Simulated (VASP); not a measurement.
# Sn11Ge at 2 levels of theory: results, times and hardware

The system is a supercell of composition Sn11Ge. A run at the r²SCAN level (12 atoms, 1×2×2 k mesh) needed 5.2 min in VASP, with 1 MPI rank on an Intel Xeon Platinum 8375C (Ice Lake). Every run below took under ten minutes.

Cell: 12 atoms, edges of 9.845, 6.563 and 6.563 Å, angles of 109.5°, 27.20 Å³ per atom. Single point with forces, stress and fields on a grid, computed with VASP 6.6.1. Settings: plane waves to 450 eV with PAW (Ge_d, Sn_d); a 1×2×2 k mesh; no spin polarisation. r²SCAN took 5.2 min with 1 MPI rank on an Intel Xeon Platinum 8375C (Ice Lake). Result: no gap, pressure 1.3 GPa.

The time of r²SCAN includes a first step with PBE, which took 82 s.

Another structure of this composition: 12 atoms, edges of 10.218, 6.812 and 6.812 Å, angles of 119.1°, 117.2° and 93.3°, 28.67 Å³ per atom. Single point with forces, stress and fields on a grid, run with VASP 6.6.1. Settings: plane waves to 410 eV with PAW (Ge_d, Sn_d); a 2×3×3 k mesh; no spin polarisation. LDA took 3.7 min with 1 MPI rank on an Intel Xeon (Emerald Rapids). Result: no gap, pressure −4.8 GPa, largest force 0.156 eV/Å.

Each step of the r²SCAN run was launched with `mpirun -np 1 vasp_std > vasp.out`.

Times are wall-clock times, each measured once on a host shared with other jobs, which makes it rough. The 1×2×2 mesh is coarse, and a denser one would cost more. The results hold for the settings shown, and need not be converged.
